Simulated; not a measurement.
# Timings for C5H11BO: HF and r²SCAN

C5H11BO (SMILES BOCC(C)C=C) has 18 atoms, and is taken here as neutral and with spin multiplicity 1. A run at the r²SCAN-D4/def2-SVP level (153 basis functions) needed 2.6 s, on 4 threads of an Arm Neoverse V1. Every run below took under ten seconds.

Neighbour distances include: C–O 1.41 Å, B–O 1.32 Å, C–C 1.32 to 1.53 Å, C–H 1.08 to 1.10 Å. Single points, run with an electronic-structure code. Hardware for each run: 4 threads of an Arm Neoverse V1.
- r²SCAN-D4 (def2-SVP, 153 functions; no search from other starts): 2.6 s; energy −296.82144 hartree
- HF (STO-3G, 46 functions): 0.22 s; energy −291.65920 hartree

No ratio is drawn from the two times, since the runs differ in settings.

The r²SCAN-D4/def2-SVP run was launched with `dft run input.yaml --threads 4 --pin off --max-ram 7830MiB --events-out events.jsonl --progress --plain --runs-dir runs`.

Times are wall-clock times, each measured once on a host shared with other jobs, which makes it rough. The times of the program are those of a development build of December 2026. Unless noted, its times include a search for a lower state from other starts. The results hold for the settings shown, and need not be converged.
